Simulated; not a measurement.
# CH3NS2: results and run times by method

CH3NS2 has 7 atoms, and is taken here as neutral and with spin multiplicity 1. A run at the CCSD(T)/def2-TZVPP level (188 basis functions) finished in 36 s, on 2 threads of an AMD EPYC 7B13 (Zen 3). Every run below took under a minute.

Neighbour distances: C–S 1.54 to 1.55 Å, N–H 1.01 Å. No bond of normal length joins NH3 and CS2, which come within 3.41 Å. Single points, computed with an electronic-structure code. Settings: def2-TZVPP (188 functions). Each run used 2 threads of an AMD EPYC 7B13 (Zen 3).
- PBE-D4: 1.5 s; energy −890.67022 hartree
- r²SCAN-D4: 3.1 s; energy −891.01199 hartree
- B3LYP-D4: 1.9 s; energy −891.16245 hartree
- PBE0-D4: 2.2 s; energy −890.72663 hartree, HOMO–LUMO gap 5.69 eV
- ωB97M-V: 5.5 s; energy −891.02995 hartree
- CCSD(T) (12 frozen orbitals): 36 s; energy −889.97802 hartree, correlation energy −0.79912 hartree

At the same numerical settings on the same kind of machine, r²SCAN-D4 took about 2.0 times as long as PBE-D4, ωB97M-V about 3.7 times and CCSD(T) about 24 times.

The CCSD(T) run was launched with `dft run in.yaml --threads 2 --pin off --events-out ev --progress --plain --max-ram 4352MiB`.

Each time is the wall time of a single run on a host shared with other jobs, which makes it rough. The times of the program are those of a development build of December 2026. Unless noted, its times include a search for a lower state from other starts. The results hold for the settings shown, and need not be converged.
